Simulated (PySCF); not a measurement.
# Timings for C6H14S2: PBE and PBE0

C6H14S2 (SMILES CSC(C)C(C)SC) has 22 atoms, and is taken here as neutral and with spin multiplicity 1. An NMR calculation at the PBE0/pcSseg-1 level (220 basis functions) took 33 s in PySCF, on 1 thread of an Arm Neoverse V2. Every run below took under a minute.

Neighbour distances: C–S 1.81 to 1.85 Å, C–C 1.52 Å, C–H 1.08 to 1.09 Å. NMR calculations, run with PySCF 2.14.0 (with in-house routines). Settings: pcSseg-1 (220 functions); density fitting. Each one ran with 1 thread of an Arm Neoverse V2.

| Method | Mean C shielding (ppm) | Mean H shielding (ppm) | HOMO–LUMO gap (eV) | Wall time | Notes |
| --- | --- | --- | --- | --- | --- |
| PBE | 145.7 | 29.58 | 4.61 | 25 s | continuum solvent, benzene |
| PBE0 | 151.8 | 29.78 | 6.74 | 33 s |  |

No ratio is drawn from the two times, since the runs differ in settings.

Each time is the wall time of a single run on a host shared with other jobs, which makes it rough. The results hold for the settings shown, and need not be converged.
